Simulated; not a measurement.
# BSi2H6: results and run times by method

BSi2H6 (SMILES [BH3-][SiH+][SiH2]) has 9 atoms, and is taken here as neutral and with spin multiplicity 2. A run at the r²SCAN-D4/def2-SVP level (80 basis functions) finished in 3.9 s, on 1 thread of an Intel Xeon Platinum 8259CL (Cascade Lake). Every run below took under ten seconds.

Neighbour distances: Si–Si 2.29 Å, B–Si 1.97 Å, Si–H 1.47 to 1.49 Å, B–H 1.20 Å. Single points, run with an electronic-structure code. Settings: unrestricted. Each one ran with 1 thread of an Intel Xeon Platinum 8259CL (Cascade Lake).

| Method | Basis | Energy (hartree) | Wall time | Notes |
| --- | --- | --- | --- | --- |
| r²SCAN-D4 | def2-SVP (80 functions) | −607.03460 | 3.9 s | no search from other starts |
| HF | STO-3G (29 functions) | −598.94982 | 0.30 s |  |

No cost ratio is given, since the runs differ in settings.

The r²SCAN-D4/def2-SVP run was launched with `dft run input.yaml --threads 1 --pin off --max-ram 2610MiB --events-out events.jsonl --progress --plain --runs-dir runs`.

Times are wall-clock times, each measured once on a host shared with other jobs, which makes it rough. The program was a development build of December 2026, and later builds may differ in speed. Unless noted, its times include a search for a lower state from other starts. The results hold for the settings shown, and need not be converged.
